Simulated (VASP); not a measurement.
# Timings for Ga3P3: LDA and r²SCAN

The system is a slab of composition Ga3P3. A run at the r²SCAN level (6 atoms, 7×5×1 k mesh) took 31 min in VASP, with 1 MPI rank on an Intel Xeon Platinum 8259CL (Cascade Lake).

Starting cell: 6 atoms, edges of 3.812, 5.391 and 19.812 Å, angles of 90°. Relaxation of the atoms, run with VASP 6.6.1. Settings: plane waves to 450 eV with PAW (Ga_d, P); an 8×6×1 k mesh; no spin polarisation. LDA took 10 min with 4 MPI ranks on an Intel Xeon Platinum 8488C (Sapphire Rapids). Result: gap 0.21 eV.

Another structure of this composition: 6 atoms, edges of 3.854, 5.451 and 19.855 Å, angles of 90°. Single point with forces and stress, computed with VASP 6.6.1. Settings: plane waves to 520 eV with PAW (Ga_d, P); a 7×5×1 k mesh; no spin polarisation. r²SCAN took 31 min with 1 MPI rank on an Intel Xeon Platinum 8259CL (Cascade Lake). Result: gap 0.84 eV, largest force 0.017 eV/Å.

The time of r²SCAN includes a first step with PBE, which took 5.2 min.

Each step of the r²SCAN run was launched with `mpirun -np 1 vasp_std > vasp.out`.

Each time is the wall time of a single run on a shared host, where other jobs can slow it. Gaps lie between the cell's highest filled and lowest empty level on the k mesh. The results hold for the settings shown, and need not be converged.
